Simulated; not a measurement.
# The cost of calculations on Ga5H4

Ga5H4 has 9 atoms, and is taken here as neutral and with spin multiplicity 2. A run at the MP2/def2-TZVP level (264 basis functions) needed 29 s, on 4 threads of an Arm Neoverse V2, building on an earlier run. Every run below took under a minute.

Neighbour distances: Ga–Ga 2.61 to 2.72 Å, Ga–H 1.68 to 1.90 Å. Single points, run with an electronic-structure code. Settings: def2-TZVP (264 functions); unrestricted; no search from other starts; started from an earlier run. Hardware for each run: 4 threads of an Arm Neoverse V2.

| Method | Energy (hartree) | Correlation energy (hartree) | Dipole (D) | Wall time | Notes |
| --- | --- | --- | --- | --- | --- |
| PBE-D4 | −9625.24026 | – | 1.23 | 9.0 s | also forces |
| r²SCAN-D4 | −9626.62385 | – | – | 21 s |  |
| LC-ωPBE | −9625.36339 | – | – | 25 s |  |
| PBE0-D4 | −9625.41868 | – | – | 18 s |  |
| r²SCANh-D4 | −9626.56677 | – | – | 29 s |  |
| MP2 | −9619.63307 | −1.10652 | – | 29 s | 45 frozen orbitals |

No ratio to PBE-D4 is drawn for the higher levels, since the runs differ in settings.

The MP2 run was launched with `dft run in.yaml --threads 4 --pin off --events-out ev --progress --plain --max-ram 4787MiB`.

Times are wall-clock times, each measured once on a shared host, where other jobs can slow it. The times of the program are those of a development build of December 2026. The results hold for the settings shown, and need not be converged.
